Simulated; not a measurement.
# The cost of calculations on CSi2

CSi2 has 3 atoms, and is taken here with a charge of −1 and with spin multiplicity 2. A run at the CCSD(T)/def2-TZVPD level (123 basis functions) needed 3.2 s, on 4 threads of an Arm Neoverse V2, building on an earlier run.

Neighbour distances: Si–C 1.69 Å. Single points, run with an electronic-structure code. Settings: def2-TZVPD (123 functions); unrestricted. Each run used 4 threads of an Arm Neoverse V2.

| Method | Energy (hartree) | Correlation energy (hartree) | Wall time | Notes |
| --- | --- | --- | --- | --- |
| PBE-D4 | −616.69884 | – | 0.95 s | no search from other starts; started from an earlier run |
| r²SCAN-D4 | −616.95590 | – | 2.1 s | no search from other starts; started from an earlier run |
| PBE0-D4 | −616.74206 | – | 1.5 s |  |
| CCSD(T) | −616.04906 | −0.39068 | 3.2 s | 11 frozen orbitals; no search from other starts; started from an earlier run |

No ratio to PBE-D4 is drawn for r²SCAN-D4, PBE0-D4 or CCSD(T), because of different settings or a start from an earlier run. The highest filled level lies above zero in at least one run, where the extra charge is then held only by the finite basis. ⟨S²⟩ of the unrestricted determinant reaches 1.12, against 0.75 for a pure spin state. The T1 diagnostic reaches 0.054, so coupled cluster is less dependable here than usual.

The CCSD(T) run was launched with `dft run in.yaml --threads 4 --pin off --events-out ev --progress --plain --max-ram 3916MiB`.

Each time is the wall time of a single run on a host shared with other jobs, which makes it rough. The times of the program are those of a development build of December 2026. Unless noted, its times include a search for a lower state from other starts. The results hold for the settings shown, and need not be converged.
